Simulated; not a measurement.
# What HF and r²SCAN cost for C5H4BNS

C5H4BNS (SMILES N#CC1=CC=C(S)B1) has 12 atoms, and is taken here as neutral and with spin multiplicity 1. A run at the r²SCAN-D4/def2-SVP level (136 basis functions) finished in 6.9 s, on 2 threads of an AMD EPYC (Zen 3). Every run below took under ten seconds.

Neighbour distances include: C–S 1.74 Å, C–N 1.15 Å, C–C 1.35 to 1.46 Å, B–C 1.56 to 1.59 Å. Single points, run with an electronic-structure code. Each run used 2 threads of an AMD EPYC (Zen 3).
- r²SCAN-D4 (def2-SVP, 136 functions; no search from other starts): 6.9 s; energy −670.14470 hartree, HOMO–LUMO gap 1.11 eV
- HF (STO-3G, 48 functions): 0.98 s; energy −660.55588 hartree

No cost ratio is given, since the runs differ in settings.

The r²SCAN-D4/def2-SVP run was launched with `dft run input.yaml --threads 2 --pin off --max-ram 5220MiB --events-out events.jsonl --progress --plain --runs-dir runs`.

Times are wall-clock times, each measured once on a host shared with other jobs, which makes it rough. The times of the program are those of a development build of December 2026. Unless noted, its times include a search for a lower state from other starts. The results hold for the settings shown, and need not be converged.
